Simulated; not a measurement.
# C2H2NS at 6 levels of theory: results, times and hardware

C2H2NS has 6 atoms, and is taken here with a charge of −1 and with spin multiplicity 1. A run at the CCSD(T)/def2-TZVPPD level (196 basis functions) finished in 79 s, on 2 threads of an Arm Neoverse V1. Every run below took under five minutes.

Neighbour distances: C–S 1.72 Å, C–N 1.24 to 1.27 Å, C–H 1.09 to 1.12 Å. Single points, run with an electronic-structure code. Settings: def2-TZVPPD (196 functions). Each run used 2 threads of an Arm Neoverse V1.

| Method | Energy (hartree) | Correlation energy (hartree) | HOMO–LUMO gap (eV) | Wall time | Notes |
| --- | --- | --- | --- | --- | --- |
| PBE-D4 | −530.06941 | – | – | 2.5 s |  |
| r²SCAN-D4 | −530.28694 | – | – | 6.0 s |  |
| B3LYP-D4 | −530.41925 | – | – | 3.7 s |  |
| PBE0-D4 | −530.09323 | – | 4.11 | 3.4 s |  |
| ωB97M-V | −530.31526 | – | – | 12 s |  |
| CCSD(T) | −529.63408 | −0.76065 | – | 79 s | 8 frozen orbitals |

On like hardware and at like settings, r²SCAN-D4 took about 2.4 times as long as PBE-D4, ωB97M-V about 4.7 times and CCSD(T) about 32 times.

The CCSD(T) run was launched with `dft run in.yaml --threads 2 --pin off --events-out ev --progress --plain --max-ram 4352MiB`.

Each time is the wall time of a single run on a host shared with other jobs, which makes it rough. The program was a development build of December 2026, and later builds may differ in speed. Unless noted, its times include a search for a lower state from other starts. Results belong to these settings; their convergence is not shown here.
